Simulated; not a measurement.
# How long does CCSD(T) take for CH2AlBrSi?

CH2AlBrSi (SMILES [Br][Al]1[CH]=[SiH]1) has 6 atoms, and is taken here as neutral and with spin multiplicity 1. A run at the CCSD(T)/def2-TZVP level (165 basis functions) took 45 s, on 2 threads of an Arm Neoverse V1.

Neighbour distances include: Al–Br 2.29 Å, Al–Si 2.37 Å, Si–C 1.83 Å, Al–C 1.95 Å. Single points, computed with an electronic-structure code. Each run used 2 threads of an Arm Neoverse V1.

| Method | Basis | Energy (hartree) | Wall time | Notes |
| --- | --- | --- | --- | --- |
| r²SCAN-D4 | def2-SVP (92 functions) | −3144.78284 | 1.9 s | no search from other starts |
| HF | STO-3G (43 functions) | −3107.73401 | 0.20 s |  |

No ratio is drawn from the two times, since the runs differ in settings.

Another geometry was used too. Neighbour distances include: Al–Br 2.24 Å, Al–Si 2.26 Å, Si–C 1.77 Å, Al–C 1.88 Å. Single point, run with an electronic-structure code. Settings: def2-TZVP (165 functions). CCSD(T) (20 frozen orbitals) took 45 s on 2 threads of an Arm Neoverse V1. Result: energy −3142.98012 hartree, correlation energy −0.66414 hartree.

The CCSD(T)/def2-TZVP run was launched with `dft run input.yaml --threads 2 --pin off --max-ram 4350MiB --events-out events.jsonl --progress --plain --runs-dir runs`.

Each time is the wall time of a single run on a shared host, where other jobs can slow it. The times of the program are those of a development build of December 2026. Unless noted, its times include a search for a lower state from other starts. Results belong to these settings; their convergence is not shown here.
